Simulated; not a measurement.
# C2H3Al2F at 2 levels of theory: results, times and hardware

C2H3Al2F has 8 atoms, and is taken here as neutral and with spin multiplicity 1. A run at the r²SCAN-D4/def2-SVP level (93 basis functions) took 3.6 s, on 2 threads of an AMD EPYC (Zen 3).

Neighbour distances include: Al–Al 2.55 Å, Al–F 1.66 Å, Al–C 2.00 Å, C–C 1.22 Å. Single points, computed with an electronic-structure code. Hardware for each run: 2 threads of an AMD EPYC (Zen 3).

| Method | Basis | Energy (hartree) | Wall time | Notes |
| --- | --- | --- | --- | --- |
| r²SCAN-D4 | def2-SVP (93 functions) | −662.25398 | 3.6 s | no search from other starts |
| HF | STO-3G (36 functions) | −652.54057 | 0.53 s |  |

No ratio is drawn from the two times, since the runs differ in settings.

The r²SCAN-D4/def2-SVP run was launched with `dft run input.yaml --threads 2 --pin off --max-ram 4350MiB --events-out events.jsonl --progress --plain --runs-dir runs`.

Each time is the wall time of a single run on a host shared with other jobs, which makes it rough. The program was a development build of December 2026, and later builds may differ in speed. Unless noted, its times include a search for a lower state from other starts. The results hold for the settings shown, and need not be converged.
